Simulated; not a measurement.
# CuCd3O: results and run times by method

The system is a crystal of composition CuCd3O. A run at the r²SCAN level (5 atoms, 10×10×4 k mesh) needed 14 s, on 1 thread of an AMD EPYC 9R45 (Zen 5). Every run below took under a minute.

Cell: 5 atoms, space group P4mm, edges of 3.140, 3.140 and 8.697 Å, angles of 90°, 17.15 Å³ per atom. Single points with forces and stress, run with an electronic-structure code. Settings: a 10×10×4 k mesh; no spin polarisation. Hardware for each run: 1 thread of an AMD EPYC 9R45 (Zen 5).
- PBE (plane waves to 420 eV with PAW; also bands on a path, DOS, Bader charges, populations and fields on a grid): 37 s; no gap, pressure 0.0 GPa, largest force 0.007 eV/Å
- r²SCAN (plane waves to 500 eV with PAW): 14 s; no gap, pressure −3.6 GPa, largest force 0.111 eV/Å

No ratio is drawn from the two times, since the runs differ in settings.

The r²SCAN run was launched with `dft run input.yaml --threads 1 --pin off --max-ram 2560MiB --backend cpu --events-out ev --progress --plain --runs-dir out`.

Times are wall-clock times, each measured once on a host shared with other jobs, which makes it rough. The program was a development build of December 2026, and later builds may differ in speed. Results belong to these settings; their convergence is not shown here.
